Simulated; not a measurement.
# The cost of calculations on GaAl7N8

The system is a crystal of composition GaAl7N8. A run at the HSE06 level (16 atoms, 6×6×2 k mesh) finished in 16 s, on 8 threads of an Intel Xeon 6975P-C (Granite Rapids). Every run below took under five minutes.

Cell: 16 atoms, space group P3m1, edges of 3.130, 3.130 and 20.233 Å, angles of 90°, 90° and 120°, 10.73 Å³ per atom. Single points, run with an electronic-structure code. Settings: plane waves to 420 eV with PAW (an earlier set); no spin polarisation. Hardware for each run: 8 threads of an Intel Xeon 6975P-C (Granite Rapids).

| Method | k mesh | Gap (eV) | Wall time |
| --- | --- | --- | --- |
| PBE | 8×8×2 | 3.36 | 1.1 s |
| HSE06 | 6×6×2 | 4.68 | 16 s |

No cost ratio is given, since the runs differ in settings.

Starting cell: 16 atoms, space group P3m1, edges of 5.005, 6.232 and 6.232 Å, angles of 120°, 90° and 90°, 10.52 Å³ per atom. Relaxation of cell and atoms, computed with an electronic-structure code. Settings: plane waves to 500 eV with PAW; a 6×6×6 k mesh; no spin polarisation. r²SCAN took 2.3 min on 2 threads of an Arm Neoverse V2. Result: relaxed volume 10.53 Å³/atom, gap 4.49 eV.

The HSE06 run was launched with `dft run input.yaml --threads 8 --pin off --max-ram 24576MiB --backend cpu --events-out ev --progress --plain --runs-dir out`.

Each time is the wall time of a single run on a host shared with other jobs, which makes it rough. The program was a development build of December 2026, and later builds may differ in speed. Gaps are read on the k mesh, which can miss the band edges. Results belong to these settings; their convergence is not shown here.
